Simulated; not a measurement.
GaNHSF at 2 levels of theory: results, times and hardware

GaNHSF (SMILES [F][GaH][N]=S) has 5 atoms, and is taken here as neutral and with spin multiplicity 1. A run at the r²SCAN-D4/def2-SVP level (83 basis functions) took 2.1 s, on 1 thread of an Intel Xeon Platinum 8488C (Sapphire Rapids).

Neighbour distances: Ga–F 1.76 Å, Ga–N 1.92 Å, N–S 1.54 Å, Ga–H 1.55 Å. Single points, run with an electronic-structure code. Hardware for each run: 1 thread of an Intel Xeon Platinum 8488C (Sapphire Rapids).

Method     Basis                    Energy (hartree)  Wall time  Notes
r²SCAN-D4  def2-SVP (83 functions)  −2477.60477       2.1 s      no search from other starts
HF         STO-3G (38 functions)    −2446.31880       0.50 s

No cost ratio is given, since the runs differ in settings.

The r²SCAN-D4/def2-SVP run was launched with:
    dft run input.yaml --threads 1 --pin off --max-ram 2610MiB --events-out events.jsonl --progress --plain --runs-dir runs

Times are wall-clock times, each measured once on a shared host, where other jobs can slow it. The program was a development build of December 2026, and later builds may differ in speed. Unless noted, its times include a search for a lower state from other starts. The results hold for the settings shown, and need not be converged.
